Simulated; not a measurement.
# C24H8ClCoN8: results and run times by method

C24H8ClCoN8 has 42 atoms, and is taken here as neutral and with spin multiplicity 5, which need not be its ground state. A run at the MP2/def2-SVP level (537 basis functions) took 25 s, on one NVIDIA H100 GPU and 4 threads of an AMD EPYC 7R13 (Zen 3), building on an earlier run. Every run below took under a minute.

Neighbour distances include: Co–Cl 2.16 Å, Co–N 2.08 Å, C–N 1.17 to 1.38 Å, C–C 1.37 to 1.45 Å. Single points, run with an electronic-structure code. Settings: unrestricted; no search from other starts; started from an earlier run. Hardware for each run: one NVIDIA H100 GPU and 4 threads of an AMD EPYC 7R13 (Zen 3).

| Method | Basis | Energy (hartree) | Correlation energy (hartree) | Wall time | Notes |
| --- | --- | --- | --- | --- | --- |
| LDA | def2-TZVP (1122 functions) | −3185.14729 | – | 12 s | density fitting |
| PBE-D4 | def2-TZVP (1122 functions) | −3198.98627 | – | 13 s | density fitting |
| B97M-V | def2-TZVP (1122 functions) | −3200.53649 | – | 26 s | density fitting |
| r²SCAN-D4 | def2-TZVP (1122 functions) | −3200.19056 | – | 16 s | density fitting |
| HF | 6-31G (344 functions) | −3189.27599 | – | 11 s |  |
| B3LYP-D4 | 6-31G (344 functions) | −3199.97984 | – | 9.0 s |  |
| PBE0-D4 | def2-TZVP (1122 functions) | −3199.00999 | – | 33 s | density fitting |
| MP2 | def2-SVP (537 functions) | −3193.26602 | −4.59243 | 25 s | 42 frozen orbitals |

No ratio to PBE-D4/def2-TZVP is drawn for the higher levels, because of different settings or a start from an earlier run. ⟨S²⟩ of the unrestricted determinant reaches 9.02, against 6.00 for a pure spin state.

The MP2/def2-SVP run was launched with `dft run in.yaml --threads 4 --pin off --events-out ev --progress --plain --max-ram 66560MiB --backend cuda --devices 0, --max-vram 37GiB`.

Times are wall-clock times, each measured once on a shared host, where other jobs can slow it. Other jobs may have used the GPU too. The times of the program are those of a development build of December 2026. The results hold for the settings shown, and need not be converged.
